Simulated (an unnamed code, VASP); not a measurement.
# How long does HSE06 take for Pb12Te12?

The system is a slab of composition Pb12Te12. A run at the HSE06 level (24 atoms, 4×3×1 k mesh) finished in 58 s in the unnamed code, on one NVIDIA H100 GPU and 11 threads of an AMD EPYC 7R13 (Zen 3).

Cell: 24 atoms, edges of 4.554, 6.440 and 38.046 Å, angles of 90°. Single points with forces, populations, fields on a grid and analysis of states, computed with the unnamed code. Settings: a 4×3×1 k mesh; no spin polarisation. Each run used one NVIDIA H100 GPU and 11 threads of an AMD EPYC 7R13 (Zen 3).

| Method | Basis | Gap (eV) | Largest force (eV/Å) | Wall time |
| --- | --- | --- | --- | --- |
| r²SCAN | PAW, 500 eV | 1.18 | 0.313 | 7.4 s |
| HSE06 | PAW, 420 eV | 1.35 | 0.264 | 58 s |

No cost ratio is given, since the runs differ in settings.

Another structure of this composition: 24 atoms, edges of 18.224, 4.556 and 21.665 Å, angles of 90°. Single point with forces, stress and fields on a grid, computed with VASP 6.6.1. Settings: plane waves to 400 eV with PAW (Pb_d, Te); a 2×6×1 k mesh; no spin polarisation; PBEsol. Result: gap 0.84 eV, largest force 0.104 eV/Å.

A busy host probably lengthened the run of PBEsol.

The HSE06 run was launched with `dft run in.yaml --threads 11 --pin off --max-ram 161500MiB --runs-dir r --events-out ev --progress --plain --backend cuda --devices 0, --max-vram 75GiB`.

Times are wall-clock times, each measured once on a host shared with other jobs, which makes it rough. Other jobs may have used the GPU too. The times of the unnamed code are those of a development build of December 2026. Gaps lie between the cell's highest filled and lowest empty level on the k mesh. Results belong to these settings; their convergence is not shown here.
